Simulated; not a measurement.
# Timings for Si2H5O2: PBE, CCSD(T) and more

Si2H5O2 (SMILES O[SiH2]O[SiH2]) has 9 atoms, and is taken here as neutral and with spin multiplicity 2. A run at the CCSD(T)/def2-SVP level (89 basis functions) finished in 67 s, on 1 thread of an Arm Neoverse V2. Every run below took under five minutes.

Neighbour distances: Si–O 1.63 to 1.64 Å, Si–H 1.48 to 1.49 Å, O–H 0.96 Å. Single points, computed with an electronic-structure code. Settings: def2-SVP (89 functions); unrestricted. Each one ran with 1 thread of an Arm Neoverse V2.

| Method | Energy (hartree) | Correlation energy (hartree) | Wall time | Notes |
| --- | --- | --- | --- | --- |
| PBE | −731.72618 | – | 11 s |  |
| SVWN5 | −728.77520 | – | 5.7 s |  |
| r²SCAN | −732.07370 | – | 26 s |  |
| HF | −730.28804 | – | 3.3 s |  |
| B3LYP | −732.24170 | – | 14 s |  |
| BHLYP | −732.13051 | – | 11 s |  |
| ωB97X | −732.14696 | – | 55 s |  |
| B2PLYP | −731.81313 | – | 14 s | 12 frozen orbitals |
| MP2 | −730.83366 | −0.54562 | 3.6 s | 12 frozen orbitals |
| CCSD(T) | −730.88595 | −0.59791 | 67 s | 12 frozen orbitals |

No ratio to PBE is drawn for the higher levels, because of different settings or searches for a lower state. MP2 gives 91 % of the correlation energy of CCSD(T).

The CCSD(T) run was launched with `dft run in.yaml --threads 1 --pin off --max-ram 2610MiB --events-out events.jsonl --progress --plain --runs-dir runs`.

Times are wall-clock times, each measured once on a host shared with other jobs, which makes it rough. The times of the program are those of a development build of December 2026. Unless noted, its times include a search for a lower state from other starts. The results hold for the settings shown, and need not be converged.
